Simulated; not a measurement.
# What PBE and CCSD(T) cost for C2H4N

C2H4N has 7 atoms, and is taken here with a charge of −1 and with spin multiplicity 1. A run at the CCSD(T)/def2-TZVPPD level (179 basis functions) needed 35 s, on 2 threads of an Arm Neoverse V1. Every run below took under five minutes.

Neighbour distances: C–N 1.47 Å, C–C 1.33 Å, N–H 1.02 Å, C–H 1.10 to 1.12 Å. Single points, computed with an electronic-structure code. Settings: def2-TZVPPD (179 functions). Each one ran with 2 threads of an Arm Neoverse V1.

| Method | Energy (hartree) | Correlation energy (hartree) | HOMO–LUMO gap (eV) | Wall time | Notes |
| --- | --- | --- | --- | --- | --- |
| PBE-D4 | −133.17215 | – | – | 1.6 s |  |
| r²SCAN-D4 | −133.25566 | – | – | 3.5 s |  |
| B3LYP-D4 | −133.35229 | – | – | 2.2 s |  |
| PBE0-D4 | −133.17555 | – | 3.62 | 1.9 s |  |
| ωB97M-V | −133.27611 | – | – | 7.0 s |  |
| CCSD(T) | −133.05746 | −0.61043 | – | 35 s | 3 frozen orbitals |

At the same numerical settings on the same kind of machine, r²SCAN-D4 took about 2.1 times as long as PBE-D4, ωB97M-V about 4.2 times and CCSD(T) about 21 times. The highest filled level lies above zero in at least one run, where the extra charge is then held only by the finite basis.

Neighbour distances at the start: C–N 1.46 Å, C–C 1.35 Å, N–H 1.03 Å, C–H 1.12 Å. Geometry optimisations, run with an electronic-structure code. Settings: def2-TZVPD (147 functions).

| Method | Energy (hartree) | Correlation energy (hartree) | Wall time | Hardware |
| --- | --- | --- | --- | --- |
| PBE0-D4 | −133.17822 | – | 19 s | 1 thread, Intel Xeon 6975P-C (Granite Rapids) |
| MP2 | −133.00070 | −0.55153 | 1.8 min | 1 thread, Arm Neoverse N1 |

No ratio is drawn from the two times, since the runs differ in hardware.

The CCSD(T)/def2-TZVPPD run was launched with `dft run in.yaml --threads 2 --pin off --events-out ev --progress --plain --max-ram 4352MiB`.

Each time is the wall time of a single run on a host shared with other jobs, which makes it rough. The program was a development build of December 2026, and later builds may differ in speed. Unless noted, its times include a search for a lower state from other starts. Results belong to these settings; their convergence is not shown here.
